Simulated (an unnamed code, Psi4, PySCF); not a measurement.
The cost of calculations on GeHF2

GeHF2 (SMILES [F][GeH][F]) has 4 atoms, and is taken here as neutral and with spin multiplicity 2. A run at the CCSD/aug-cc-pVDZ level (91 basis functions) took 1.8 min in Psi4, on 1 thread of an AMD EPYC 7R43 (Zen 3). Every run below took under five minutes.

Neighbour distances: Ge–F 1.73 Å, Ge–H 1.56 Å. Single points, run with Psi4 1.11. Settings: unrestricted.

Method   Basis                           Energy (hartree)  Correlation energy (hartree)  Dipole (D)  Wall time  Hardware                                               Notes
PBE      cc-pVDZ (60 functions)          −2276.78011       –                             2.10        11 s       1 thread, Intel Xeon Platinum 8581C (Emerald Rapids)
HF       3-21G (42 functions)            −2263.77633       –                             3.20        1.9 s      1 thread, Intel Xeon Platinum 8488C (Sapphire Rapids)  also forces
B3LYP    6-31G* (62 functions)           −2277.06082       –                             2.29        9.0 s      1 thread, Intel Xeon Platinum 8488C (Sapphire Rapids)
PBE0     def2-SVP (65 functions)         −2276.43974       –                             2.43        13 s       1 thread, Intel Xeon at 2.6 GHz (Ice Lake)             also forces
mPW1B95  aug-cc-pVTZ-DK (174 functions)  −2299.59443       –                             2.63        20 s       1 thread, Intel Xeon Platinum 8488C (Sapphire Rapids)  DKH2; density fitting
B2PLYP   def2-SVP (65 functions)         −2276.37169       –                             –           8.7 s      1 thread, Intel Xeon Platinum 8488C (Sapphire Rapids)  11 frozen orbitals; density fitting for correlation
MP2      6-311G** (86 functions)         −2275.78994       −0.92157                      –           7.2 s      1 thread, Intel Xeon Platinum 8375C (Ice Lake)         no frozen orbitals
CCSD     aug-cc-pVDZ (91 functions)      −2275.39318       −0.52936                      –           1.8 min    1 thread, AMD EPYC 7R43 (Zen 3)                        11 frozen orbitals

No ratio to PBE/cc-pVDZ is drawn for the higher levels, since the runs differ in hardware and settings.

Another geometry was used too. Neighbour distances: Ge–F 1.74 Å, Ge–H 1.57 Å. Single points, run with PySCF 2.14.0 (with in-house routines). Settings: unrestricted; density fitting. Each run used 1 thread of an Arm Neoverse V1.

Method       Basis                      Energy (hartree)  Dipole (D)
TPSS-D3(BJ)  def2-SV(P) (62 functions)  −2276.88362       2.14
M06-2X       def2-TZVP (116 functions)  −2277.35481       2.65

Neighbour distances: Ge–F 1.73 Å, Ge–H 1.56 Å. Single points with forces, run with the unnamed code. Settings: unrestricted. Each run used 1 thread of an Arm Neoverse V1.

Method  Basis                    Energy (hartree)  Dipole (D)  Notes
PBE     cc-pVDZ (60 functions)   −2276.78011       2.10
HF      def2-SVP (65 functions)  −2274.43299       3.04
PBE0    def2-SVP (65 functions)  −2276.43974       2.43
B2PLYP  def2-SVP (65 functions)  −2276.37168       –           11 frozen orbitals

No ratio to PBE/cc-pVDZ is drawn for PBE0/def2-SVP or B2PLYP/def2-SVP, since the runs differ in settings.

The CCSD/aug-cc-pVDZ run was launched with:
    psi4 -n 1 job.in job.out

Times are wall-clock times, each measured once on a shared host, where other jobs can slow it. Results belong to these settings; their convergence is not shown here.
